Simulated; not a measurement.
# Timings for B2SiHF: HF and r²SCAN

B2SiHF (SMILES FBB=[Si]) has 5 atoms, and is taken here as neutral and with spin multiplicity 3, which need not be its ground state. A run at the r²SCAN-D4/def2-SVP level (65 basis functions) needed 2.0 s, on 2 threads of an Arm Neoverse V1.

Neighbour distances: B–Si 1.85 Å, B–F 1.36 Å, B–B 1.59 Å, B–H 1.20 Å. Single points, run with an electronic-structure code. Settings: unrestricted. Each run used 2 threads of an Arm Neoverse V1.
- r²SCAN-D4 (def2-SVP, 65 functions; no search from other starts): 2.0 s; energy −439.22371 hartree
- HF (STO-3G, 25 functions): 0.20 s; energy −432.84825 hartree

No ratio is drawn from the two times, since the runs differ in settings.

The r²SCAN-D4/def2-SVP run was launched with `dft run input.yaml --threads 2 --pin off --max-ram 4350MiB --events-out events.jsonl --progress --plain --runs-dir runs`.

Each time is the wall time of a single run on a shared host, where other jobs can slow it. The times of the program are those of a development build of December 2026. Unless noted, its times include a search for a lower state from other starts. The results hold for the settings shown, and need not be converged.
